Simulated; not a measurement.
# What r²SCAN and CCSD(T) cost for C4H8O2Si

C4H8O2Si (SMILES C[Si](C)(C=O)C=O) has 15 atoms, and is taken here as neutral and with spin multiplicity 1. A run at the CCSD(T)/def2-SVP level (142 basis functions) needed 1.7 min, on 2 threads of an AMD EPYC (Zen 3). Every run below took under five minutes.

Neighbour distances: Si–C 1.87 to 1.94 Å, C–O 1.21 Å, C–H 1.10 to 1.13 Å. Single points, computed with an electronic-structure code. Hardware for each run: 2 threads of an AMD EPYC (Zen 3).
- MP2 (def2-TZVPP, 340 functions; 11 frozen orbitals): 39 s; energy −596.14435 hartree, correlation energy −1.24101 hartree
- CCSD(T) (def2-SVP, 142 functions; 11 frozen orbitals): 1.7 min; energy −595.53542 hartree, correlation energy −1.09663 hartree

No ratio is drawn from the two times, since the runs differ in settings.

Another geometry was used too. Neighbour distances: Si–C 1.90 to 1.93 Å, C–O 1.20 to 1.21 Å, C–H 1.09 to 1.11 Å. Single point, computed with an electronic-structure code. Settings: def2-SVP (142 functions); no search from other starts. r²SCAN-D4 took 5.7 s on 2 threads of an AMD EPYC (Zen 3). Result: energy −596.63653 hartree, HOMO–LUMO gap 2.62 eV.

The CCSD(T)/def2-SVP run was launched with `dft run input.yaml --threads 2 --pin off --max-ram 5220MiB --events-out events.jsonl --progress --plain --runs-dir runs`.

Times are wall-clock times, each measured once on a shared host, where other jobs can slow it. The program was a development build of December 2026, and later builds may differ in speed. Unless noted, its times include a search for a lower state from other starts. The results hold for the settings shown, and need not be converged.
